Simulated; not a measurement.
The cost of calculations on CH5O2Y

CH5O2Y has 9 atoms, and is taken here as neutral and with spin multiplicity 1. A geometry optimisation at the PBE0-D4/def2-TZVP level (163 basis functions) took 35 s, on 4 threads of an Arm Neoverse V1. Every run below took under a minute.

Neighbour distances include: Y–O 1.98 Å, Y–C 2.34 Å, Y–H 2.62 to 2.64 Å, O–H 0.97 Å. Single points, run with an electronic-structure code. Each one ran with 2 threads of an Arm Neoverse V1.

Method     Basis                    Energy (hartree)  HOMO–LUMO gap (eV)  Wall time  Notes
r²SCAN-D4  def2-SVP (98 functions)  −229.74742        3.11                2.1 s      no search from other starts; core potential
HF         STO-3G (47 functions)    −3485.57180       –                   0.32 s

No ratio is drawn from the two times, since the runs differ in settings.

Neighbour distances at the start include: Y–O 1.98 Å, Y–C 2.34 Å, Y–H 2.62 to 2.64 Å, O–H 0.97 Å. Geometry optimisation, computed with an electronic-structure code. Settings: def2-TZVP (163 functions); core potential. PBE0-D4 took 35 s on 4 threads of an Arm Neoverse V1. Result: energy −229.86799 hartree, dipole 2.46 D.

The PBE0-D4/def2-TZVP run was launched with:
    dft run in.yaml --threads 4 --pin off --events-out ev --progress --plain --max-ram 10444MiB

Times are wall-clock times, each measured once on a host shared with other jobs, which makes it rough. The program was a development build of December 2026, and later builds may differ in speed. Unless noted, its times include a search for a lower state from other starts. Results belong to these settings; their convergence is not shown here.
